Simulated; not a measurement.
# What PBE0 and CCSD(T) cost for Ge2NH

Ge2NH has 4 atoms, and is taken here as neutral and with spin multiplicity 1. A run at the CCSD(T)/def2-TZVPP level (141 basis functions) finished in 52 s, on 2 threads of an Arm Neoverse N1. Every run below took under a minute.

Neighbour distances: Ge–Ge 2.60 Å, Ge–N 1.80 Å, Ge–H 1.85 Å. Single points, run with an electronic-structure code. Each one ran with 2 threads of an Arm Neoverse N1.
- PBE0 (def2-TZVPD, 154 functions; also forces): 6.9 s; energy −4208.77094 hartree, HOMO–LUMO gap 5.35 eV, dipole 1.66 D
- CCSD(T) (def2-TZVPP, 141 functions; 19 frozen orbitals): 52 s; energy −4206.45443 hartree, correlation energy −0.70760 hartree

No cost ratio is given, since the runs differ in settings.

The CCSD(T)/def2-TZVPP run was launched with `dft run input.yaml --threads 2 --pin off --max-ram 4350MiB --events-out events.jsonl --progress --plain --runs-dir runs`.

Each time is the wall time of a single run on a shared host, where other jobs can slow it. The times of the program are those of a development build of December 2026. Unless noted, its times include a search for a lower state from other starts. Results belong to these settings; their convergence is not shown here.
